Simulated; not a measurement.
What HF and r²SCAN cost for AlGeSiH6

AlGeSiH6 has 9 atoms, and is taken here with a charge of +1 and with spin multiplicity 1. A run at the r²SCAN-D4/def2-SVP level (98 basis functions) took 0.88 s, on 2 threads of an Intel Xeon 6975P-C (Granite Rapids). Every run below took under ten seconds.

Neighbour distances include: Ge–Si 2.58 Å, Al–Ge 2.58 Å, Ge–H 1.87 to 1.88 Å, Si–H 1.48 Å. Single points, run with an electronic-structure code. Hardware for each run: 2 threads of an Intel Xeon 6975P-C (Granite Rapids).

Method     Basis                    Energy (hartree)  HOMO–LUMO gap (eV)  Wall time  Notes
r²SCAN-D4  def2-SVP (98 functions)  −2611.67162       1.81                0.88 s     no search from other starts
HF         STO-3G (42 functions)    −2579.55548       –                   0.12 s

No ratio is drawn from the two times, since the runs differ in settings.

The r²SCAN-D4/def2-SVP run was launched with:
    dft run input.yaml --threads 2 --pin off --max-ram 4350MiB --events-out events.jsonl --progress --plain --runs-dir runs

Times are wall-clock times, each measured once on a shared host, where other jobs can slow it. The times of the program are those of a development build of December 2026. Unless noted, its times include a search for a lower state from other starts. The results hold for the settings shown, and need not be converged.
